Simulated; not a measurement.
# How long does HSE06 take for Li8Nb7SiO23?

The system is a supercell of composition Li8Nb7SiO23. A run at the HSE06 level (39 atoms, 1×1×1 shifted k mesh) needed 84 s, on 8 threads of an AMD EPYC 7R43 (Zen 3), building on an earlier run. Every run below took under five minutes.

Cell: 39 atoms, edges of 5.550, 11.101 and 11.101 Å, angles of 55.7°, 11.18 Å³ per atom. Single points with forces, computed with an electronic-structure code. Settings: a 1×1×1 shifted k mesh; spin-polarised; total moment held. Each run used 8 threads of an AMD EPYC 7R43 (Zen 3).

| Method | Basis | Gap (eV) | Largest force (eV/Å) | Net moment (μB) | Wall time | Notes |
| --- | --- | --- | --- | --- | --- | --- |
| PBE | PAW (an earlier set), 550 eV | 0.32 | 0.029 | 1.00 | 8.4 s |  |
| r²SCAN | PAW (an earlier set), 500 eV | 0.50 | 0.391 | 1.00 | 15 s |  |
| HSE06 | PAW (an earlier set), 420 eV | 1.13 | 0.955 | 1.00 | 84 s | started from an earlier run; also populations, field gradients and analysis of states |

No ratio to PBE is drawn for r²SCAN or HSE06, since the runs differ in settings. At one k point in this cell, the results of HSE06 may be off.

The HSE06 run was launched with `dft run input.yaml --threads 8 --pin off --max-ram 19783MiB --backend cpu --events-out ev --progress --plain --runs-dir out`.

Each time is the wall time of a single run on a host shared with other jobs, which makes it rough. The program was a development build of December 2026, and later builds may differ in speed. With spin, its times can include a search for a lower state. Gaps lie between the cell's highest filled and lowest empty level on the k mesh. The 1×1×1 mesh is coarse, and a denser one would cost more. The results hold for the settings shown, and need not be converged.
